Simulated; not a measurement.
NaCaSnHS: results and run times by method

NaCaSnHS has 5 atoms, and is taken here as neutral and with spin multiplicity 3, which need not be its ground state. A run at the CCSD(T)/def2-TZVP level (161 basis functions) needed 4.9 min, on 2 threads of an Intel Xeon at 2.7 GHz. Every run below took under ten minutes.

Neighbour distances include: Ca–Sn 3.15 Å, Sn–S 2.59 Å, Na–Sn 3.45 Å, Ca–S 2.56 Å. Single points, run with an electronic-structure code. Settings: unrestricted; core potential. Hardware for each run: 2 threads of an Intel Xeon at 2.7 GHz.

Method   Basis                       Energy (hartree)  Correlation energy (hartree)  Dipole (D)  Wall time  Notes
PBE0     def2-TZVPD (182 functions)  −1452.66818       –                             5.63        20 s       also forces
CCSD(T)  def2-TZVP (161 functions)   −1451.09827       −0.90665                      –           4.9 min    15 frozen orbitals

No cost ratio is given, since the runs differ in settings.

The CCSD(T)/def2-TZVP run was launched with:
    dft run input.yaml --threads 2 --pin off --max-ram 4350MiB --events-out events.jsonl --progress --plain --runs-dir runs

Times are wall-clock times, each measured once on a host shared with other jobs, which makes it rough. The program was a development build of December 2026, and later builds may differ in speed. Unless noted, its times include a search for a lower state from other starts. Results belong to these settings; their convergence is not shown here.
